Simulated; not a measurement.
# The cost of calculations on CH2AlBrF

CH2AlBrF (SMILES [F][Al+][CH2]Br) has 6 atoms, and is taken here with a charge of +1 and with spin multiplicity 1. A run at the r²SCAN-D4/def2-SVP level (88 basis functions) needed 0.74 s, on 2 threads of an Intel Xeon 6975P-C (Granite Rapids). Every run below took under ten seconds.

Neighbour distances: C–Br 1.94 Å, Al–F 1.62 Å, Al–C 2.03 Å, C–H 1.10 Å. Single points, computed with an electronic-structure code. Each one ran with 2 threads of an Intel Xeon 6975P-C (Granite Rapids).

| Method | Basis | Energy (hartree) | HOMO–LUMO gap (eV) | Wall time | Notes |
| --- | --- | --- | --- | --- | --- |
| r²SCAN-D4 | def2-SVP (88 functions) | −2954.89097 | 2.86 | 0.74 s | no search from other starts |
| HF | STO-3G (39 functions) | −2920.15562 | – | 0.12 s |  |

No ratio is drawn from the two times, since the runs differ in settings.

The r²SCAN-D4/def2-SVP run was launched with `dft run input.yaml --threads 2 --pin off --max-ram 4350MiB --events-out events.jsonl --progress --plain --runs-dir runs`.

Each time is the wall time of a single run on a host shared with other jobs, which makes it rough. The times of the program are those of a development build of December 2026. Unless noted, its times include a search for a lower state from other starts. Results belong to these settings; their convergence is not shown here.
